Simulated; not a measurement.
What BLYP and CCSD(T) cost for C2H6FNOSi

C2H6FNOSi (SMILES CC1(F)N[SiH]1O) has 12 atoms, and is taken here as neutral and with spin multiplicity 1. A run at the CCSD(T)/def2-TZVPP level (281 basis functions) took 6.3 min, on 4 threads of an Arm Neoverse V1. Every run below took under ten minutes.

Neighbour distances include: Si–O 1.63 Å, Si–N 1.68 Å, Si–C 1.85 Å, C–F 1.40 Å. Single points, run with an electronic-structure code. Hardware for each run: 4 threads of an Arm Neoverse V1.

Method     Basis                       Energy (hartree)  Correlation energy (hartree)  HOMO–LUMO gap (eV)  Dipole (D)  Wall time  Notes
BLYP-D4    def2-TZVPP (281 functions)  −599.24661        –                             5.34                –           3.0 s
revPBE-D4  def2-TZVPP (281 functions)  −599.17256        –                             5.46                –           2.8 s
B97M-V     def2-TZVPP (281 functions)  −599.16661        –                             5.99                –           12 s
r²SCAN-D4  def2-TZVPP (281 functions)  −599.12958        –                             6.16                2.46        6.5 s      also forces
HSE06-D4   def2-TZVPP (281 functions)  −598.83783        –                             6.87                –           4.5 s
PBE0-D4    def2-TZVPP (281 functions)  −598.85954        –                             7.64                –           3.9 s
ωB97X-V    def2-TZVPP (281 functions)  −599.16273        –                             11.93               –           10 s
B2PLYP     def2-TZVPP (281 functions)  −598.97047        –                             –                   –           7.5 s      10 frozen orbitals
MP2        def2-QZVPP (535 functions)  −598.34191        −1.23976                      –                   –           42 s       10 frozen orbitals
RPA@PBE    def2-TZVPP (281 functions)  −598.82036        −1.81599                      –                   –           7.5 s      10 frozen orbitals
CCSD(T)    def2-TZVPP (281 functions)  −598.30440        −1.22597                      –                   –           6.3 min    10 frozen orbitals

On like hardware and at like settings, B2PLYP/def2-TZVPP took about 2.5 times as long as BLYP-D4/def2-TZVPP, RPA@PBE/def2-TZVPP about 2.5 times and CCSD(T)/def2-TZVPP about 130 times. No ratio to BLYP-D4/def2-TZVPP is drawn for r²SCAN-D4/def2-TZVPP or MP2/def2-QZVPP, since the runs differ in settings.

The CCSD(T)/def2-TZVPP run was launched with:
    dft run in.yaml --threads 4 --pin off --events-out ev --progress --plain --max-ram 10444MiB

Each time is the wall time of a single run on a host shared with other jobs, which makes it rough. The program was a development build of December 2026, and later builds may differ in speed. Unless noted, its times include a search for a lower state from other starts. Results belong to these settings; their convergence is not shown here.
